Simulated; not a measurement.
# CuAl7: results and run times by method

CuAl7 has 8 atoms, and is taken here with a charge of +1 and with spin multiplicity 2. A run at the CCSD(T)/def2-SVP level (157 basis functions) took 37 s, on 4 threads of an AMD EPYC 9R14 (Zen 4), building on an earlier run. Every run below took under a minute.

Neighbour distances: Cu–Al 2.42 to 2.47 Å, Al–Al 2.50 to 2.78 Å. Single points, computed with an electronic-structure code. Settings: unrestricted; no search from other starts. Each run used 4 threads of an AMD EPYC 9R14 (Zen 4).

| Method | Basis | Energy (hartree) | Correlation energy (hartree) | Wall time | Notes |
| --- | --- | --- | --- | --- | --- |
| PBE-D4 | def2-TZVP (304 functions) | −3336.31788 | – | 9.0 s | started from an earlier run |
| BHLYP-D4 | def2-TZVP (304 functions) | −3337.33669 | – | 26 s | started from an earlier run |
| PBE0-D4 | def2-TZVP (304 functions) | −3336.42973 | – | 24 s |  |
| CCSD(T) | def2-SVP (157 functions) | −3332.15172 | −0.85161 | 37 s | 44 frozen orbitals; started from an earlier run |

No ratio to PBE-D4/def2-TZVP is drawn for BHLYP-D4/def2-TZVP, PBE0-D4/def2-TZVP or CCSD(T)/def2-SVP, because of different settings or a start from an earlier run. ⟨S²⟩ of the unrestricted determinant reaches 1.94, against 0.75 for a pure spin state. The T1 diagnostic reaches 0.075, so coupled cluster is less dependable here than usual.

The CCSD(T)/def2-SVP run was launched with `dft run in.yaml --threads 4 --pin off --events-out ev --progress --plain --max-ram 4787MiB`.

Times are wall-clock times, each measured once on a shared host, where other jobs can slow it. The program was a development build of December 2026, and later builds may differ in speed. Results belong to these settings; their convergence is not shown here.
